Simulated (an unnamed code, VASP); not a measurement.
# How long does r²SCAN take for Ba2CaP2?

The system is a crystal of composition Ba2CaP2. A relaxation of cell and atoms at the r²SCAN+rVV10 level (5 atoms, 6×6×6 k mesh) needed 7.1 min in the unnamed code, on 2 threads of an Intel Xeon at 2.5 GHz (Skylake/Cascade Lake).

Starting cell: 5 atoms, space group R-3m, edges of 11.302 Å, angles of 23°, 38.59 Å³ per atom. Relaxation of cell and atoms, run with the unnamed code. Settings: plane waves to 500 eV with PAW; a 6×6×6 k mesh; no spin polarisation. r²SCAN+rVV10 took 7.1 min on 2 threads of an Intel Xeon at 2.5 GHz (Skylake/Cascade Lake). Result: relaxed volume 39.00 Å³/atom, no gap.

Another cell: 10 atoms, edges of 8.532, 8.528 and 13.584 Å, angles of 37.2°, 37.2° and 35.2°, 31.29 Å³ per atom. Single point with forces and stress, run with VASP 6.6.1. Settings: plane waves to 500 eV with PAW (Ba_sv, Ca_sv, P); a 4×4×2 k mesh; no spin polarisation; PBEsol, with 1 MPI rank on an Intel Xeon. Result: gap 0.68 eV, pressure 0.6 GPa, largest force 0.045 eV/Å.

The r²SCAN+rVV10 run was launched with `dft run input.yaml --threads 2 --pin off --max-ram 2211MiB --backend cpu --events-out ev --progress --plain --runs-dir out`.

Each time is the wall time of a single run on a shared host, where other jobs can slow it. The times of the unnamed code are those of a development build of December 2026. Gaps are read on the k mesh, which can miss the band edges. The results hold for the settings shown, and need not be converged.
